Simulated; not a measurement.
# What PBE and CCSD(T) cost for GaH3O2

GaH3O2 has 6 atoms, and is taken here with a charge of +1 and with spin multiplicity 2. A run at the CCSD(T)/def2-TZVPP level (152 basis functions) finished in 81 s, on 4 threads of an Arm Neoverse V1. Every run below took under five minutes.

Neighbour distances: Ga–O 1.78 to 1.79 Å, Ga–H 1.55 Å, O–H 0.96 Å. Single points, run with an electronic-structure code. Settings: unrestricted. Each one ran with 4 threads of an Arm Neoverse V1.

| Method | Basis | Energy (hartree) | Correlation energy (hartree) | Wall time | Notes |
| --- | --- | --- | --- | --- | --- |
| PBE-D4 | def2-TZVPP (152 functions) | −2076.39224 | – | 5.5 s |  |
| r²SCAN-D4 | def2-TZVPP (152 functions) | −2076.75503 | – | 13 s |  |
| B3LYP-D4 | def2-TZVPP (152 functions) | −2076.88630 | – | 7.0 s |  |
| PBE0-D4 | def2-TZVPP (152 functions) | −2076.41447 | – | 6.0 s |  |
| ωB97M-V | def2-TZVPP (152 functions) | −2076.66299 | – | 23 s |  |
| B2PLYP | def2-TZVPP (152 functions) | −2076.35573 | – | 13 s | 11 frozen orbitals |
| MP2 | def2-QZVPP (293 functions) | −2075.46343 | −0.93132 | 59 s | 11 frozen orbitals |
| CCSD(T) | def2-TZVPP (152 functions) | −2075.17273 | −0.68923 | 81 s | 11 frozen orbitals |

No ratio to PBE-D4/def2-TZVPP is drawn for the higher levels, because of different settings or searches for a lower state.

The CCSD(T)/def2-TZVPP run was launched with `dft run in.yaml --threads 4 --pin off --events-out ev --progress --plain --max-ram 10444MiB`.

Times are wall-clock times, each measured once on a host shared with other jobs, which makes it rough. The times of the program are those of a development build of December 2026. Unless noted, its times include a search for a lower state from other starts. The results hold for the settings shown, and need not be converged.
